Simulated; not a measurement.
Timings for AgZn2InTe4: PBE, HSE06 and more

The system is a crystal of composition AgZn2InTe4. A run at the HSE06 level (8 atoms, 4×4×4 k mesh) needed 7.0 min, on 4 threads of an Arm Neoverse V1. Every run below took under ten minutes.

Cell: 8 atoms, space group I-42m, edges of 7.720 Å, angles of 131.9°, 131.9° and 70.4°, 31.24 Å³ per atom. Single points with forces, stress and bands on a path, run with an electronic-structure code. Settings: no spin polarisation. Hardware for each run: 4 threads of an Arm Neoverse V1.

Method  Basis        k mesh  Gap (eV)  Pressure (GPa)  Largest force (eV/Å)  Wall time  Notes
PBE     PAW, 420 eV  6×6×6   0.58      1.3             0.097                 37 s
r²SCAN  PAW, 500 eV  6×6×6   1.04      0.0             0.005                 41 s       also fields on a grid
HSE06   PAW, 420 eV  4×4×4   1.46      0.3             0.109                 7.0 min
PBE0    PAW, 420 eV  4×4×4   2.05      0.2             0.119                 7.1 min

No ratio to PBE is drawn for r²SCAN, HSE06 or PBE0, since the runs differ in settings.

Starting cell: 8 atoms, space group I-42m, edges of 7.796 Å, angles of 131.9°, 131.9° and 70.4°, 32.18 Å³ per atom. Relaxation of cell and atoms, computed with an electronic-structure code. Settings: plane waves to 500 eV with PAW; a 6×6×6 k mesh; no spin polarisation. r²SCAN took 2.1 min on 4 threads of an Arm Neoverse V1. Result: relaxed volume 31.24 Å³/atom, gap 1.04 eV.

The HSE06 run was launched with:
    dft run input.yaml --threads 4 --pin off --max-ram 5529MiB --backend cpu --events-out ev --progress --plain --runs-dir out

Each time is the wall time of a single run on a host shared with other jobs, which makes it rough. The program was a development build of December 2026, and later builds may differ in speed. Gaps are read on the k mesh, which can miss the band edges. The results hold for the settings shown, and need not be converged.
